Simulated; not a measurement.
# CH3AlSi at 6 levels of theory: results, times and hardware

CH3AlSi has 6 atoms, and is taken here as neutral and with spin multiplicity 1. A run at the CCSD(T)/def2-TZVPP level (157 basis functions) finished in 12 s, on 2 threads of an Arm Neoverse V1.

Neighbour distances: Si–C 1.69 Å, Al–C 1.78 Å, Si–H 1.49 Å, Al–H 1.58 Å. Single points, run with an electronic-structure code. Settings: def2-TZVPP (157 functions). Hardware for each run: 2 threads of an Arm Neoverse V1.

| Method | Energy (hartree) | Correlation energy (hartree) | HOMO–LUMO gap (eV) | Wall time | Notes |
| --- | --- | --- | --- | --- | --- |
| PBE-D4 | −571.39285 | – | – | 1.4 s |  |
| r²SCAN-D4 | −571.64811 | – | – | 3.5 s |  |
| B3LYP-D4 | −571.78217 | – | – | 2.1 s |  |
| PBE0-D4 | −571.43920 | – | 4.10 | 1.9 s |  |
| ωB97M-V | −571.66525 | – | – | 7.0 s |  |
| CCSD(T) | −570.75341 | −0.40295 | – | 12 s | 11 frozen orbitals |

On like hardware and at like settings, r²SCAN-D4 took about 2.4 times as long as PBE-D4, ωB97M-V about 4.8 times and CCSD(T) about 7.9 times.

The CCSD(T) run was launched with `dft run in.yaml --threads 2 --pin off --events-out ev --progress --plain --max-ram 4352MiB`.

Each time is the wall time of a single run on a host shared with other jobs, which makes it rough. The program was a development build of December 2026, and later builds may differ in speed. Unless noted, its times include a search for a lower state from other starts. Results belong to these settings; their convergence is not shown here.
